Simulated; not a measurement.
# The cost of calculations on C4H8OSSe

C4H8OSSe (SMILES C[Se]C1CCS1=O) has 15 atoms, and is taken here as neutral and with spin multiplicity 1. A run at the r²SCAN-D4/def2-SVP level (160 basis functions) took 2.6 s, on 4 threads of an Arm Neoverse V1. Every run below took under ten seconds.

Neighbour distances include: C–Se 1.95 to 1.96 Å, S–O 1.45 Å, C–S 1.87 to 1.88 Å, C–C 1.52 Å. Single points, computed with an electronic-structure code. Each one ran with 4 threads of an Arm Neoverse V1.
- r²SCAN-D4 (def2-SVP, 160 functions; no search from other starts): 2.6 s; energy −3031.37889 hartree
- HF (STO-3G, 60 functions): 0.34 s; energy −2994.68618 hartree

No ratio is drawn from the two times, since the runs differ in settings.

The r²SCAN-D4/def2-SVP run was launched with `dft run input.yaml --threads 4 --pin off --max-ram 7830MiB --events-out events.jsonl --progress --plain --runs-dir runs`.

Times are wall-clock times, each measured once on a host shared with other jobs, which makes it rough. The times of the program are those of a development build of December 2026. Unless noted, its times include a search for a lower state from other starts. The results hold for the settings shown, and need not be converged.
